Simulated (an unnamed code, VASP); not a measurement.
How long does HSE06 take for SnSi?

The system is a slab of composition SnSi. A run at the HSE06 level (2 atoms, 6×6×1 k mesh) finished in 56 s in the unnamed code, on 4 threads of an Arm Neoverse V1.

Cell: 2 atoms, edges of 4.241, 4.241 and 24.600 Å, angles of 90°, 90° and 120°. Single points with forces and stress, run with the unnamed code. Settings: no spin polarisation.

Method  Basis        k mesh   Gap (eV)  Largest force (eV/Å)  Wall time  Hardware                                            Notes
PBE     PAW, 420 eV  6×6×1    0.23      0.169                 1.9 s      4 threads, Arm Neoverse V1
r²SCAN  PAW, 500 eV  12×12×1  0.27      0.001                 17 s       2 threads, AMD EPYC 7R13 (Zen 3)                    also bands on a path
HF      PAW, 420 eV  6×6×1    3.57      0.200                 36 s       1 × NVIDIA H100 + 2 threads, AMD EPYC 7R13 (Zen 3)  also bands on a path
HSE06   PAW, 420 eV  6×6×1    0.38      0.006                 56 s       4 threads, Arm Neoverse V1
PBE0    PAW, 420 eV  6×6×1    0.85      0.010                 39 s       1 × NVIDIA H100 + 2 threads, AMD EPYC 7R13 (Zen 3)  also bands on a path

With matching settings and hardware, HSE06 took about 29 times as long as PBE. No ratio to PBE is drawn for r²SCAN or PBE0, since the runs differ in hardware and settings. From PBE to HSE06 the gap goes from 0.23 to 0.38 eV.

The cell is the same as above. Single points with forces and stress, run with VASP 6.6.1. Settings: a 6×6×1 k mesh; no spin polarisation. Each one ran with 1 MPI rank on an AMD EPYC (Zen 5).

Method  Basis                   Gap (eV)  Largest force (eV/Å)  Notes
PBE     PAW (Si, Sn_d), 400 eV  0.23      0.162
r²SCAN  PAW (Si, Sn_d), 440 eV  0.25      0.008                 also fields on a grid
HSE06   PAW (Si, Sn_d), 400 eV  0.38      0.005

From PBE to HSE06 the gap goes from 0.23 to 0.38 eV.

The starting cell is the same as above. Relaxation of the atoms and part of the cell, run with the unnamed code. Settings: plane waves to 420 eV with PAW; a 6×6×1 k mesh; no spin polarisation. HSE06 took 57 s on one NVIDIA H100 GPU and 2 threads of an AMD EPYC 7R13 (Zen 3). Result: gap 0.38 eV.

Another structure of this composition, at the start: 2 atoms, edges of 4.272, 4.272 and 24.600 Å, angles of 90°, 90° and 120°. Relaxations of the atoms and part of the cell, computed with the unnamed code. Settings: a 6×6×1 k mesh; no spin polarisation. Each one ran with one NVIDIA H100 GPU and 2 threads of an AMD EPYC 7R13 (Zen 3).

Method  Basis        Gap (eV)  Wall time
PBEsol  PAW, 420 eV  0.21      11 s
r²SCAN  PAW, 500 eV  0.25      28 s

No cost ratio is given, since the runs differ in settings.

The HSE06 (unnamed code, single point) run was launched with:
    dft run input.yaml --threads 4 --pin off --max-ram 4608MiB --backend cpu --events-out ev --progress --plain --runs-dir out

Each time is the wall time of a single run on a shared host, where other jobs can slow it. Other jobs may have used the GPU too. The times of the unnamed code are those of a development build of December 2026. Gaps lie between the cell's highest filled and lowest empty level on the k mesh. The results hold for the settings shown, and need not be converged.
